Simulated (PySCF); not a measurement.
What RPA@PBE and G₀W₀@PBE0 cost for CHClFN

The system is CHClFN in a periodic box. A run at the G₀W₀@PBE0 level (5 atoms, 1×1×1 k mesh) needed 44 s in PySCF, on 2 threads of an Intel Xeon at 2.7 GHz, building on an earlier run. Every run below took under a minute.

Cell: 5 atoms, edges of 11.000, 12.000 and 11.000 Å, angles of 90°. Single points, computed with PySCF 2.14.0. Settings: Gaussian basis pob-tzvp-rev2 (all-electron); a 1×1×1 k mesh; no spin polarisation; integrals read from an earlier run. Each one ran with 2 threads of an Intel Xeon at 2.7 GHz.

Method     Gap (eV)  Correlation energy (eV/atom)  Wall time  Notes
RPA@PBE    –         −4.733                        33 s       8 frozen bands; time includes a second solve with a finite-size correction
G₀W₀@PBE0  12.72     –                             44 s       8 frozen bands

No cost ratio is given, because of a start from an earlier run. The 12.72 eV of G₀W₀@PBE0 is a quasiparticle gap; its starting point has 8.11 eV.

The G₀W₀@PBE0 run was launched with:
    OMP_NUM_THREADS=2 python -u run.py > log

Each time is the wall time of a single run on a host shared with other jobs, which makes it rough. Gaps lie between the cell's highest filled and lowest empty level on the k mesh. The results hold for the settings shown, and need not be converged.
